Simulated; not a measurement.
# How long does PBE0 take for HfAl6?

HfAl6 has 7 atoms, and is taken here with a charge of −1 and with spin multiplicity 2. A run at the PBE0-D4/def2-TZVPD level (301 basis functions) needed 2.0 min, on 4 threads of an Arm Neoverse V1. Every run below took under five minutes.

Neighbour distances: Hf–Al 2.76 to 2.86 Å, Al–Al 2.50 to 2.75 Å. Single points, computed with an electronic-structure code. Settings: def2-TZVPD (301 functions); unrestricted; no search from other starts; core potential. Hardware for each run: 4 threads of an Arm Neoverse V1.

| Method | Energy (hartree) | Wall time | Notes |
| --- | --- | --- | --- |
| PBE-D4 | −1501.94834 | 20 s | started from an earlier run |
| r²SCAN-D4 | −1502.56009 | 2.2 min | started from an earlier run |
| PBE0-D4 | −1502.01376 | 2.0 min |  |

No ratio to PBE-D4 is drawn for r²SCAN-D4 or PBE0-D4, because of different settings or a start from an earlier run.

The PBE0-D4 run was launched with `dft run in.yaml --threads 4 --pin off --events-out ev --progress --plain --max-ram 8704MiB`.

Times are wall-clock times, each measured once on a shared host, where other jobs can slow it. The times of the program are those of a development build of December 2026. The results hold for the settings shown, and need not be converged.
